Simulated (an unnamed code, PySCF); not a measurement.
C3H3FSe at 3 levels of theory: results, times and hardware

C3H3FSe has 8 atoms, and is taken here as neutral and with spin multiplicity 1.

Neighbour distances: C–Se 1.92 to 2.44 Å, C–F 1.34 Å, C–C 1.33 to 1.49 Å, C–H 1.07 to 1.09 Å. Single points, run with the unnamed code. Hardware for each run: 2 threads of an Intel Xeon at 2.5 GHz (Skylake/Cascade Lake).

Method     Basis                     Energy (hartree)  Wall time  Notes
r²SCAN-D4  def2-SVP (103 functions)  −2616.88683       3.3 s      no search from other starts
HF         STO-3G (41 functions)     −2585.49571       0.72 s

No cost ratio is given, since the runs differ in settings.

Neighbour distances: C–Se 1.92 to 2.44 Å, C–F 1.34 Å, C–C 1.33 to 1.49 Å, C–H 1.07 to 1.09 Å. TDDFT calculation with polarisability, computed with PySCF 2.14.0 (with in-house routines). Settings: def2-SVPD (148 functions); density fitting; CAM-B3LYP (8 singlets and 3 triplets). Result: lowest singlet excitation 3.65 eV, HOMO–LUMO gap 7.52 eV.

The r²SCAN-D4/def2-SVP run was launched with:
    dft run input.yaml --threads 2 --pin off --max-ram 4350MiB --events-out events.jsonl --progress --plain --runs-dir runs

Times are wall-clock times, each measured once on a host shared with other jobs, which makes it rough. The times of the unnamed code are those of a development build of December 2026. Unless noted, its times include a search for a lower state from other starts. The results hold for the settings shown, and need not be converged.
